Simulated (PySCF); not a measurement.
# How long does PBE0 take for C6H18N3P?

C6H18N3P (SMILES CN(C)P(N(C)C)N(C)C) has 28 atoms, and is taken here as neutral and with spin multiplicity 1. An NMR calculation at the PBE0/pcSseg-1 level (267 basis functions) finished in 73 s in PySCF, on 1 thread of an Arm Neoverse V1. Every run below took under five minutes.

Neighbour distances: P–N 1.71 to 1.75 Å, C–N 1.44 to 1.45 Å, C–H 1.10 to 1.11 Å. NMR calculations, run with PySCF 2.14.0 (with in-house routines). Settings: pcSseg-1 (267 functions); density fitting. Each one ran with 1 thread of an Arm Neoverse V1.
- CAM-B3LYP: 1.7 min; mean C shielding 144.7 ppm, mean H shielding 28.91 ppm, HOMO–LUMO gap 8.97 eV
- PBE0 (also field gradients): 73 s; mean C shielding 146.5 ppm, mean H shielding 28.84 ppm, HOMO–LUMO gap 6.83 eV

No ratio is drawn from the two times, since the runs differ in settings.

Times are wall-clock times, each measured once on a host shared with other jobs, which makes it rough. Results belong to these settings; their convergence is not shown here.
